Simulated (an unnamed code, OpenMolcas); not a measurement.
# What PBE0 cost for C3H7F

C3H7F has 11 atoms, and is taken here with a charge of −1 and with spin multiplicity 2. A run at the PBE0/def2-TZVPD level (214 basis functions) needed 17 s in the unnamed code, on 1 thread of an Intel Xeon Platinum 8581C (Emerald Rapids).

Neighbour distances: C–F 1.40 Å, C–C 1.51 Å, C–H 1.09 to 1.10 Å. Single point, run with OpenMolcas 26.06. Settings: ANO-XS-VDZ (50 functions); restricted open-shell; DKH2; CCSD(T) (4 frozen orbitals). Result: energy −217.42816 hartree.

Another geometry was used too. Neighbour distances: C–F 1.40 Å, C–C 1.52 Å, C–H 1.10 to 1.11 Å. Single point, run with the unnamed code. Settings: def2-TZVPD (214 functions); unrestricted; no search from other starts. PBE0 took 17 s on 1 thread of an Intel Xeon Platinum 8581C (Emerald Rapids). Result: energy −218.17546 hartree.

The PBE0/def2-TZVPD run was launched with `dft run input.yaml --threads 1 --pin off --max-ram 2610MiB --events-out events.jsonl --progress --plain --runs-dir runs`.

Times are wall-clock times, each measured once on a shared host, where other jobs can slow it. The times of the unnamed code are those of a development build of December 2026. The results hold for the settings shown, and need not be converged.
